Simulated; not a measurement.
# The cost of calculations on CH3ISn

CH3ISn has 6 atoms, and is taken here as neutral and with spin multiplicity 1. A run at the r²SCAN-D4/def2-SVP level (81 basis functions) finished in 1.2 s, on 1 thread of an Intel Xeon 6975P-C (Granite Rapids).

Neighbour distances: Sn–C 2.04 Å, I–H 1.65 Å, C–H 1.09 Å. No bond of normal length joins CH2Sn and HI, which come within 1.89 Å. Single points, run with an electronic-structure code. Each one ran with 1 thread of an Intel Xeon 6975P-C (Granite Rapids).

| Method | Basis | Energy (hartree) | Wall time | Notes |
| --- | --- | --- | --- | --- |
| r²SCAN-D4 | def2-SVP (81 functions) | −551.97785 | 1.2 s | no search from other starts; core potential |
| HF | STO-3G (62 functions) | −12852.98866 | 0.90 s |  |

No cost ratio is given, since the runs differ in settings.

The r²SCAN-D4/def2-SVP run was launched with `dft run input.yaml --threads 1 --pin off --max-ram 2610MiB --events-out events.jsonl --progress --plain --runs-dir runs`.

Times are wall-clock times, each measured once on a shared host, where other jobs can slow it. The times of the program are those of a development build of December 2026. Unless noted, its times include a search for a lower state from other starts. The results hold for the settings shown, and need not be converged.
